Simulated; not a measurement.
# How long does CCSD(T) take for C2H5NO2?

C2H5NO2 (SMILES NC1OCO1) has 10 atoms, and is taken here as neutral and with spin multiplicity 1. A run at the CCSD(T)/def2-TZVPP level (225 basis functions) finished in 94 s, on 4 threads of an Arm Neoverse V1. Every run below took under five minutes.

Neighbour distances: C–O 1.41 to 1.44 Å, C–N 1.39 Å, N–H 1.01 Å, C–H 1.10 Å. Single points, run with an electronic-structure code. Hardware for each run: 4 threads of an Arm Neoverse V1.

| Method | Basis | Energy (hartree) | Correlation energy (hartree) | HOMO–LUMO gap (eV) | Dipole (D) | Wall time | Notes |
| --- | --- | --- | --- | --- | --- | --- | --- |
| LDA | def2-TZVPP (225 functions) | −282.26700 | – | 6.26 | – | 0.95 s |  |
| BLYP-D4 | def2-TZVPP (225 functions) | −284.43590 | – | 6.16 | – | 1.5 s |  |
| B97M-V | def2-TZVPP (225 functions) | −284.44414 | – | 7.00 | – | 6.5 s |  |
| r²SCAN-D4 | def2-TZVPP (225 functions) | −284.35114 | – | 7.29 | 1.14 | 3.6 s | also forces |
| HSE06-D4 | def2-TZVPP (225 functions) | −284.17821 | – | 7.93 | – | 2.0 s |  |
| PBE0-D4 | def2-TZVPP (225 functions) | −284.19226 | – | 8.70 | – | 1.9 s |  |
| r²SCANh-D4 | def2-TZVPP (225 functions) | −284.33499 | – | 8.22 | – | 3.3 s |  |
| PBE-QIDH | def2-TZVPP (225 functions) | −284.14525 | – | – | – | 3.9 s | 5 frozen orbitals |
| MP2 | def2-QZVPP (435 functions) | −283.99381 | −1.08072 | – | – | 17 s | 5 frozen orbitals |
| RPA@PBE | def2-TZVPP (225 functions) | −284.41461 | −1.57301 | – | – | 3.9 s | 5 frozen orbitals |
| CCSD(T) | def2-TZVPP (225 functions) | −283.96980 | −1.06975 | – | – | 94 s | 5 frozen orbitals |

With matching settings and hardware, PBE-QIDH/def2-TZVPP took about 2.6 times as long as BLYP-D4/def2-TZVPP, RPA@PBE/def2-TZVPP about 2.6 times and CCSD(T)/def2-TZVPP about 63 times. No ratio to BLYP-D4/def2-TZVPP is drawn for r²SCAN-D4/def2-TZVPP or MP2/def2-QZVPP, since the runs differ in settings.

The CCSD(T)/def2-TZVPP run was launched with `dft run in.yaml --threads 4 --pin off --events-out ev --progress --plain --max-ram 10444MiB`.

Each time is the wall time of a single run on a host shared with other jobs, which makes it rough. The program was a development build of December 2026, and later builds may differ in speed. Unless noted, its times include a search for a lower state from other starts. The results hold for the settings shown, and need not be converged.
